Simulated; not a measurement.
How long does CCSD(T) take for CH4FSeSi?

CH4FSeSi (SMILES C[Si](F)[SeH]) has 8 atoms, and is taken here as neutral and with spin multiplicity 2. A run at the CCSD(T)/def2-TZVPP level (208 basis functions) finished in 6.0 s, on one NVIDIA H100 GPU and 2 threads of an AMD EPYC 7R13 (Zen 3).

Neighbour distances include: Si–Se 2.28 Å, Si–F 1.61 Å, Si–C 1.87 Å, Se–H 1.47 Å. Single points, run with an electronic-structure code. Settings: unrestricted.

Method      Basis                       Energy (hartree)  Correlation energy (hartree)  Dipole (D)  Wall time  Hardware                                            Notes
LDA         def2-TZVPP (208 functions)  −2825.93194       –                             –           2.1 s      2 threads, AMD EPYC 7R13 (Zen 3)
revPBE-D4   def2-TZVPP (208 functions)  −2831.24529       –                             –           4.5 s      2 threads, AMD EPYC 7R13 (Zen 3)
B97M-V      def2-TZVPP (208 functions)  −2830.98371       –                             –           16 s       2 threads, AMD EPYC 7R13 (Zen 3)
r²SCAN-D4   def2-TZVPP (208 functions)  −2831.43541       –                             1.25        8.5 s      2 threads, AMD EPYC 7R13 (Zen 3)                    also forces
HSE06-D4    def2-TZVPP (208 functions)  −2830.97844       –                             –           8.1 s      2 threads, AMD EPYC 7R13 (Zen 3)
PBE0-D4     def2-TZVPP (208 functions)  −2830.98880       –                             –           6.5 s      2 threads, AMD EPYC 7R13 (Zen 3)
r²SCAN0-D4  def2-TZVPP (208 functions)  −2831.40776       –                             –           13 s       2 threads, AMD EPYC 7R13 (Zen 3)
PBE-QIDH    def2-TZVPP (208 functions)  −2830.56282       –                             –           10 s       2 threads, AMD EPYC 7R13 (Zen 3)                    16 frozen orbitals
MP2         def2-QZVPP (393 functions)  −2829.76458       −1.14626                      –           6.0 s      1 × NVIDIA H100 + 2 threads, AMD EPYC 7R13 (Zen 3)  16 frozen orbitals
RPA@PBE     def2-TZVPP (208 functions)  −2829.77196       −1.27636                      –           7.5 s      2 threads, AMD EPYC 7R13 (Zen 3)                    16 frozen orbitals
CCSD(T)     def2-TZVPP (208 functions)  −2829.41132       −0.85643                      –           6.0 s      1 × NVIDIA H100 + 2 threads, AMD EPYC 7R13 (Zen 3)  16 frozen orbitals

No ratio to LDA/def2-TZVPP is drawn for the higher levels, because of different hardware or settings or searches for a lower state. A busy host probably lengthened the runs of HSE06-D4/def2-TZVPP and r²SCAN0-D4/def2-TZVPP.

The CCSD(T)/def2-TZVPP run was launched with:
    dft run in.yaml --threads 2 --pin off --events-out ev --progress --plain --max-ram 22528MiB --backend cuda --devices 0, --max-vram 18GiB

Each time is the wall time of a single run on a shared host, where other jobs can slow it. Other jobs may have used the GPU too. The times of the program are those of a development build of December 2026. Unless noted, its times include a search for a lower state from other starts. Results belong to these settings; their convergence is not shown here.
